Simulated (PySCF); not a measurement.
# Timings for ErH3S3: BLYP, B3LYP and more

ErH3S3 has 7 atoms, and is taken here as neutral and with spin multiplicity 1. A run at the B3LYP level (102 basis functions) finished in 6.5 s in PySCF, on 2 threads of an Arm Neoverse V1, building on an earlier run. Every run below took under ten seconds.

Neighbour distances: Er–S 2.55 Å, S–H 1.36 Å. Single points with forces, run with PySCF 2.14.0. Settings: Er lcecp-1-SVP with ECP57, S def2-SVP, H def2-SVP (102 functions); density fitting; 11 f electrons in the core, outside the multiplicity; started from an earlier run. Hardware for each run: 2 threads of an Arm Neoverse V1.
- BLYP: 5.5 s; energy −1234.35653 hartree, HOMO–LUMO gap 2.97 eV, dipole 0.17 D
- revPBE: 5.6 s; energy −1234.21929 hartree, HOMO–LUMO gap 3.28 eV, dipole 0.17 D
- M06-L: 7.6 s; energy −1234.42509 hartree, HOMO–LUMO gap 4.28 eV, dipole 0.19 D
- r²SCAN: 7.4 s; energy −1234.34730 hartree, HOMO–LUMO gap 3.76 eV, dipole 0.18 D
- B3LYP: 6.5 s; energy −1234.47412 hartree, HOMO–LUMO gap 4.47 eV, dipole 0.18 D
- TPSSh: 9.0 s; energy −1234.45890 hartree, HOMO–LUMO gap 4.24 eV, dipole 0.18 D

No ratio to BLYP is drawn for the higher levels, because of a start from an earlier run.

The B3LYP run was launched with `OMP_NUM_THREADS=2 python run.py`.

Times are wall-clock times, each measured once on a host shared with other jobs, which makes it rough. Results belong to these settings; their convergence is not shown here.
